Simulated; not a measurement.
# How long does r²SCAN take for C2H5BeF?

C2H5BeF has 9 atoms, and is taken here as neutral and with spin multiplicity 1. A run at the r²SCAN-D4/def2-SVP level (76 basis functions) finished in 2.0 s, on 1 thread of an Arm Neoverse V1.

Neighbour distances include: C–F 1.49 Å, Be–F 1.61 Å, C–C 1.51 Å, Be–C 1.69 Å. Single points, run with an electronic-structure code. Hardware for each run: 1 thread of an Arm Neoverse V1.

| Method | Basis | Energy (hartree) | Wall time | Notes |
| --- | --- | --- | --- | --- |
| r²SCAN-D4 | def2-SVP (76 functions) | −193.51345 | 2.0 s | no search from other starts |
| HF | STO-3G (25 functions) | −190.19694 | 0.14 s |  |

No cost ratio is given, since the runs differ in settings.

The r²SCAN-D4/def2-SVP run was launched with `dft run input.yaml --threads 1 --pin off --max-ram 2610MiB --events-out events.jsonl --progress --plain --runs-dir runs`.

Times are wall-clock times, each measured once on a host shared with other jobs, which makes it rough. The program was a development build of December 2026, and later builds may differ in speed. Unless noted, its times include a search for a lower state from other starts. Results belong to these settings; their convergence is not shown here.
